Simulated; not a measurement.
# What PBE and r²SCAN cost for Na3ScTlP3

The system is a crystal of composition Na3ScTlP3. A run at the r²SCAN level (8 atoms, 6×6×6 k mesh) finished in 13 s, on 1 thread of an AMD EPYC 9R45 (Zen 5).

Starting cell: 8 atoms, space group R3m, edges of 6.236 Å, angles of 65.6°, 24.02 Å³ per atom. Relaxation of cell and atoms, computed with an electronic-structure code. Settings: plane waves to 420 eV with PAW; a 3×3×3 k mesh; no spin polarisation. PBE took 7.8 s on 1 thread of an AMD EPYC 9R45 (Zen 5). Result: relaxed volume 23.97 Å³/atom, no gap.

Another cell: 8 atoms, space group R3m, edges of 6.330 Å, angles of 63.2°, 24.01 Å³ per atom. Single point with forces and stress, computed with an electronic-structure code. Settings: plane waves to 500 eV with PAW; a 6×6×6 k mesh; no spin polarisation. r²SCAN took 13 s on 1 thread of an AMD EPYC 9R45 (Zen 5). Result: no gap, pressure −0.9 GPa, largest force 0.083 eV/Å.

The r²SCAN run was launched with `dft run input.yaml --threads 1 --pin off --max-ram 2560MiB --backend cpu --events-out ev --progress --plain --runs-dir out`.

Each time is the wall time of a single run on a host shared with other jobs, which makes it rough. The times of the program are those of a development build of December 2026. The results hold for the settings shown, and need not be converged.
